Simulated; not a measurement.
# How long does CCSD(T) take for CH3SSe?

CH3SSe has 6 atoms, and is taken here with a charge of −1 and with spin multiplicity 1. A run at the CCSD(T)/def2-TZVPPD level (196 basis functions) took 41 s, on 2 threads of an Intel Xeon at 2.3 GHz. Every run below took under a minute.

Neighbour distances: C–Se 2.00 Å, C–S 1.65 Å, Se–H 1.48 Å, H–H 0.75 Å. No bond of normal length joins CHSSe and H2, which come within 3.11 Å. Single points, run with an electronic-structure code. Settings: def2-TZVPPD (196 functions). Hardware for each run: 2 threads of an Intel Xeon at 2.3 GHz.
- PBE-D4: 1.7 s; energy −2839.06170 hartree
- r²SCAN-D4: 3.1 s; energy −2839.57482 hartree
- B3LYP-D4: 3.2 s; energy −2839.70584 hartree
- PBE0-D4: 3.4 s; energy −2839.16259 hartree, HOMO–LUMO gap 3.39 eV
- ωB97M-V: 8.5 s; energy −2839.45191 hartree
- CCSD(T) (15 frozen orbitals): 41 s; energy −2837.64500 hartree, correlation energy −0.70867 hartree

At the same numerical settings on the same kind of machine, r²SCAN-D4 took about 1.8 times as long as PBE-D4, ωB97M-V about 5.0 times and CCSD(T) about 24 times.

The CCSD(T) run was launched with `dft run in.yaml --threads 2 --pin off --events-out ev --progress --plain --max-ram 4352MiB`.

Each time is the wall time of a single run on a shared host, where other jobs can slow it. The program was a development build of December 2026, and later builds may differ in speed. Unless noted, its times include a search for a lower state from other starts. The results hold for the settings shown, and need not be converged.
